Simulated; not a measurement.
# How long does CCSD(T) take for C6H7NOS?

C6H7NOS (SMILES C=Cc1nc(OC)cs1) has 16 atoms, and is taken here as neutral and with spin multiplicity 1. A run at the CCSD(T)/def2-SVP level (165 basis functions) needed 3.3 min, on 2 threads of an Intel Xeon at 2.5 GHz (Skylake/Cascade Lake). Every run below took under five minutes.

Neighbour distances include: C–S 1.72 to 1.75 Å, C–O 1.34 to 1.42 Å, C–N 1.31 to 1.36 Å, C–C 1.34 to 1.46 Å. Single points, run with an electronic-structure code. Hardware for each run: 2 threads of an Intel Xeon at 2.5 GHz (Skylake/Cascade Lake).

| Method | Basis | Energy (hartree) | Correlation energy (hartree) | Wall time | Notes |
| --- | --- | --- | --- | --- | --- |
| MP2 | def2-TZVPP (388 functions) | −759.79659 | −1.56902 | 72 s | 13 frozen orbitals |
| CCSD(T) | def2-SVP (165 functions) | −759.05584 | −1.37855 | 3.3 min | 13 frozen orbitals |

No ratio is drawn from the two times, since the runs differ in settings.

Another geometry was used too. Neighbour distances include: C–S 1.71 to 1.75 Å, C–O 1.34 to 1.41 Å, C–N 1.30 to 1.35 Å, C–C 1.33 to 1.44 Å. Single point, computed with an electronic-structure code. Settings: def2-SVP (165 functions); no search from other starts. r²SCAN-D4 took 7.5 s on 2 threads of an Intel Xeon at 2.5 GHz (Skylake/Cascade Lake). Result: energy −760.36366 hartree, HOMO–LUMO gap 3.04 eV.

The CCSD(T)/def2-SVP run was launched with `dft run input.yaml --threads 2 --pin off --max-ram 5220MiB --events-out events.jsonl --progress --plain --runs-dir runs`.

Times are wall-clock times, each measured once on a shared host, where other jobs can slow it. The program was a development build of December 2026, and later builds may differ in speed. Unless noted, its times include a search for a lower state from other starts. Results belong to these settings; their convergence is not shown here.
